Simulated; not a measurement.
How long does PBE0 take for C2H6Al?

C2H6Al has 9 atoms, and is taken here as neutral and with spin multiplicity 2. A run at the PBE0/def2-TZVPD level (171 basis functions) finished in 41 s, on 2 threads of an Arm Neoverse V1. Every run below took under a minute.

Neighbour distances: Al–C 2.08 Å, C–C 1.31 Å, Al–H 1.58 to 1.59 Å, C–H 1.08 to 1.09 Å. Single points, run with an electronic-structure code. Settings: unrestricted. Each one ran with 1 thread of an Arm Neoverse V2.

Method     Basis                    Energy (hartree)  Wall time  Notes
r²SCAN-D4  def2-SVP (76 functions)  −321.88821        4.5 s      no search from other starts
HF         STO-3G (25 functions)    −317.13288        0.20 s

No ratio is drawn from the two times, since the runs differ in settings. ⟨S²⟩ of the unrestricted determinant reaches 1.10, against 0.75 for a pure spin state.

Another geometry was used too. Neighbour distances: Al–C 2.03 Å, C–C 1.35 Å, Al–H 1.65 to 1.66 Å, C–H 1.11 Å. Single point, run with an electronic-structure code. Settings: def2-TZVPD (171 functions); unrestricted. PBE0 took 41 s on 2 threads of an Arm Neoverse V1. Result: energy −321.90628 hartree.

The PBE0/def2-TZVPD run was launched with:
    dft run input.yaml --threads 2 --pin off --max-ram 4350MiB --events-out events.jsonl --progress --plain --runs-dir runs

Each time is the wall time of a single run on a shared host, where other jobs can slow it. The program was a development build of December 2026, and later builds may differ in speed. Unless noted, its times include a search for a lower state from other starts. Results belong to these settings; their convergence is not shown here.
